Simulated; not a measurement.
# The cost of calculations on CH3ClOS2W

CH3ClOS2W (SMILES C[O][W](=[S])(=[S])[Cl]) has 9 atoms, and is taken here as neutral and with spin multiplicity 1. A run at the CCSD(T)/def2-TZVPP level (286 basis functions) needed 11 min, on 4 threads of an Arm Neoverse V2.

Neighbour distances include: W–Cl 2.26 Å, W–S 2.12 Å, W–O 1.83 Å, C–O 1.40 Å. Single points, computed with an electronic-structure code. Settings: core potential.

| Method | Basis | Energy (hartree) | Correlation energy (hartree) | HOMO–LUMO gap (eV) | Dipole (D) | Wall time | Hardware | Notes |
| --- | --- | --- | --- | --- | --- | --- | --- | --- |
| LDA | def2-TZVPP (286 functions) | −1433.90667 | – | 2.64 | – | 2.1 s | 4 threads, Arm Neoverse V2 |  |
| BLYP-D4 | def2-TZVPP (286 functions) | −1439.10670 | – | 2.65 | – | 4.0 s | 4 threads, Arm Neoverse V2 |  |
| B97M-V | def2-TZVPP (286 functions) | −1438.77633 | – | 3.07 | – | 16 s | 4 threads, Arm Neoverse V2 |  |
| r²SCAN-D4 | def2-TZVPP (286 functions) | −1439.02382 | – | 2.97 | 3.59 | 11 s | 4 threads, Arm Neoverse V2 | also forces |
| HSE06-D4 | def2-TZVPP (286 functions) | −1438.52633 | – | 3.69 | – | 7.0 s | 4 threads, Arm Neoverse V2 |  |
| PBE0-D4 | def2-TZVPP (286 functions) | −1438.55437 | – | 4.45 | – | 6.5 s | 4 threads, Arm Neoverse V2 |  |
| ωB97X-V | def2-TZVPP (286 functions) | −1438.83089 | – | 8.56 | – | 15 s | 4 threads, Arm Neoverse V2 |  |
| PBE-QIDH | def2-TZVPP (286 functions) | −1438.18053 | – | – | – | 12 s | 4 threads, Arm Neoverse V2 | 17 frozen orbitals |
| MP2 | def2-QZVPP (495 functions) | −1437.32897 | −1.61058 | – | – | 36 s | 4 threads, Arm Neoverse V2 | 17 frozen orbitals |
| RPA@PBE | def2-TZVPP (286 functions) | −1437.77166 | −2.19035 | – | – | 11 s | 4 threads, Arm Neoverse V2 | 17 frozen orbitals |
| CCSD(T) | def2-TZVPP (286 functions) | −1437.21123 | −1.53430 | – | – | 11 min | 4 threads, Arm Neoverse V2 | 17 frozen orbitals |
| BCCD(T) | def2-TZVPP (286 functions) | −1437.21511 | −1.53819 | – | – | 20 s | 1 × NVIDIA H100 + 2 threads, AMD EPYC 7R13 (Zen 3) | 17 frozen orbitals |

At the same numerical settings on the same kind of machine, PBE-QIDH/def2-TZVPP took about 5.5 times as long as LDA/def2-TZVPP, RPA@PBE/def2-TZVPP about 5.0 times and CCSD(T)/def2-TZVPP about 310 times. No ratio to LDA/def2-TZVPP is drawn for r²SCAN-D4/def2-TZVPP, MP2/def2-QZVPP or BCCD(T)/def2-TZVPP, since the runs differ in hardware or settings.

The CCSD(T)/def2-TZVPP run was launched with `dft run in.yaml --threads 4 --pin off --events-out ev --progress --plain --max-ram 11315MiB`.

Each time is the wall time of a single run on a shared host, where other jobs can slow it. Other jobs may have used the GPU too. The times of the program are those of a development build of December 2026. Unless noted, its times include a search for a lower state from other starts. Results belong to these settings; their convergence is not shown here.
